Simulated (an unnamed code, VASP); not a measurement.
# YSF at 2 levels of theory: results, times and hardware

The system is a crystal of composition YSF. A relaxation of cell and atoms at the r²SCAN+rVV10 level (6 atoms, 6×6×4 k mesh) took 1.7 min in the unnamed code, on 2 threads of an Arm Neoverse V2.

Starting cell: 6 atoms, space group Pmmn, edges of 3.971, 4.121 and 8.283 Å, angles of 90°, 22.59 Å³ per atom. Relaxation of cell and atoms, run with the unnamed code. Settings: plane waves to 500 eV with PAW; a 6×6×4 k mesh; no spin polarisation. r²SCAN+rVV10 took 1.7 min on 2 threads of an Arm Neoverse V2. Result: relaxed volume 22.57 Å³/atom, gap 2.50 eV.

The cell is the same as at the start above. Single point with forces, stress and fields on a grid, run with VASP 6.6.1. Settings: plane waves to 600 eV with PAW (F, S, Y_sv); a 6×6×4 k mesh; no spin polarisation. PBEsol result: gap 2.10 eV, pressure −0.1 GPa.

The r²SCAN+rVV10 run was launched with `dft run input.yaml --threads 2 --pin off --max-ram 2211MiB --backend cpu --events-out ev --progress --plain --runs-dir out`.

Each time is the wall time of a single run on a host shared with other jobs, which makes it rough. The times of the unnamed code are those of a development build of December 2026. Gaps are read on the k mesh, which can miss the band edges. The results hold for the settings shown, and need not be converged.
